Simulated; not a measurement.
# YbCl2 at 2 levels of theory: results, times and hardware

The system is a crystal of composition YbCl2. A run at the r²SCAN level (3 atoms, 12×12×4 k mesh) needed 11 s, on 1 thread of an Intel Xeon 6975P-C (Granite Rapids), building on an earlier run. Every run below took under a minute.

Cell: 3 atoms, space group P-3m1, edges of 4.104, 4.104 and 6.682 Å, angles of 90°, 90° and 120°, 32.49 Å³ per atom. Single points with analysis of states, run with an electronic-structure code. Settings: a 12×12×4 k mesh; no spin polarisation; started from an earlier run. Each one ran with 1 thread of an Intel Xeon 6975P-C (Granite Rapids).
- PBE (plane waves to 420 eV with PAW): 5.5 s; gap 0.82 eV
- r²SCAN (plane waves to 500 eV with PAW): 11 s; gap 1.11 eV

No cost ratio is given, since the runs differ in settings.

The r²SCAN run was launched with `dft run input.yaml --threads 1 --pin off --max-ram 2560MiB --backend cpu --events-out ev --progress --plain --runs-dir out`.

Times are wall-clock times, each measured once on a shared host, where other jobs can slow it. The program was a development build of December 2026, and later builds may differ in speed. Gaps are read on the k mesh, which can miss the band edges. Results belong to these settings; their convergence is not shown here.
